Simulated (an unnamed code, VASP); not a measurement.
# The cost of calculations on K3SCl

The system is a crystal of composition K3SCl. A run at the HSE06 level (5 atoms, 2×2×2 k mesh) finished in 9.4 s in the unnamed code, on 4 threads of an Arm Neoverse V1.

Cell: 5 atoms, space group Pm-3m, edges of 5.942 Å, angles of 90°, 41.96 Å³ per atom. Single points with forces and stress, run with the unnamed code. Settings: no spin polarisation.

| Method | Basis | k mesh | Gap (eV) | Pressure (GPa) | Wall time | Hardware |
| --- | --- | --- | --- | --- | --- | --- |
| PBE | PAW, 420 eV | 4×4×4 | 1.83 | 0.2 | 1.1 s | 4 threads, Arm Neoverse V1 |
| r²SCAN | PAW, 500 eV | 4×4×4 | 2.25 | 0.0 | 4.7 s | 2 threads, Arm Neoverse V2 |
| HSE06 | PAW, 420 eV | 2×2×2 | 2.75 | 0.2 | 9.4 s | 4 threads, Arm Neoverse V1 |

No ratio to PBE is drawn for r²SCAN or HSE06, since the runs differ in hardware or settings.

Starting cell: 5 atoms, space group Pm-3m, edges of 5.891 Å, angles of 90°, 40.88 Å³ per atom. Relaxation of cell and atoms, run with VASP 6.6.1. Settings: plane waves to 550 eV with PAW (Cl, K_sv, S); a 4×4×4 k mesh; no spin polarisation; r²SCAN+rVV10 with 1 MPI rank on an Intel Xeon. Result: relaxed volume 41.17 Å³/atom, gap 2.14 eV.

The HSE06 run was launched with `dft run input.yaml --threads 4 --pin off --max-ram 4608MiB --backend cpu --events-out ev --progress --plain --runs-dir out`.

Each time is the wall time of a single run on a shared host, where other jobs can slow it. The unnamed code was a development build of December 2026, and later builds may differ in speed. Gaps are read on the k mesh, which can miss the band edges. Results belong to these settings; their convergence is not shown here.
